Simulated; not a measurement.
# Timings for C2H9InO: PBE0 and B3LYP

C2H9InO has 13 atoms, and is taken here as neutral and with spin multiplicity 1. A geometry optimisation at the B3LYP-D4/def2-SVP level (113 basis functions) took 50 s, on 2 threads of an Arm Neoverse V1. Every run below took under five minutes.

Neighbour distances at the start: In–C 2.19 Å, In–H 1.74 Å, O–H 0.97 Å, C–H 1.10 Å. No bond of normal length joins C2H7In and H2O, which come within 1.92 Å. Geometry optimisation, computed with an electronic-structure code. Settings: def2-SVP (113 functions); core potential. B3LYP-D4 took 50 s on 2 threads of an Arm Neoverse V1. Result: energy −346.92853 hartree, dipole 3.30 D.

Neighbour distances at the start: In–C 2.16 Å, In–H 1.74 Å, O–H 0.97 Å, C–H 1.10 Å. No bond of normal length joins C2H7In and H2O, which come within 1.92 Å. Geometry optimisation, computed with an electronic-structure code. Settings: def2-SVP (113 functions); unrestricted; core potential. PBE0-D4 took 77 s on 4 threads of an Arm Neoverse N1. Result: energy −346.66669 hartree, dipole 3.29 D.

The B3LYP-D4 run was launched with `dft run input.yaml --threads 2 --pin off --max-ram 3072MiB --backend cpu --events-out ev --progress --plain --runs-dir out`.

Times are wall-clock times, each measured once on a shared host, where other jobs can slow it. The times of the program are those of a development build of December 2026. Unless noted, its times include a search for a lower state from other starts. The results hold for the settings shown, and need not be converged.
